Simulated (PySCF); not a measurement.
# The cost of calculations on C4H7NS

C4H7NS (SMILES CCSCC#N) has 13 atoms, and is taken here as neutral and with spin multiplicity 1. An NMR calculation at the PBE0/pcSseg-1 level (144 basis functions) finished in 17 s in PySCF, on 1 thread of an Intel Xeon Platinum 8488C (Sapphire Rapids). Every run below took under a minute.

Neighbour distances: C–S 1.83 to 1.84 Å, C–N 1.14 Å, C–C 1.43 to 1.52 Å, C–H 1.09 Å. NMR calculations with field gradients, computed with PySCF 2.14.0 (with in-house routines). Settings: density fitting. Each one ran with 1 thread of an Intel Xeon Platinum 8488C (Sapphire Rapids).

| Method | Basis | Mean C shielding (ppm) | Mean H shielding (ppm) | HOMO–LUMO gap (eV) | Wall time | Notes |
| --- | --- | --- | --- | --- | --- | --- |
| BLYP | Sadlej pVTZ (215 functions) | 148.7 | 29.54 | 4.40 | 52 s | also a triplet excitation |
| PBE0 | pcSseg-1 (144 functions) | 141.0 | 29.42 | 6.86 | 17 s | also fields on a grid |

No cost ratio is given, since the runs differ in settings.

Each time is the wall time of a single run on a shared host, where other jobs can slow it. Results belong to these settings; their convergence is not shown here.
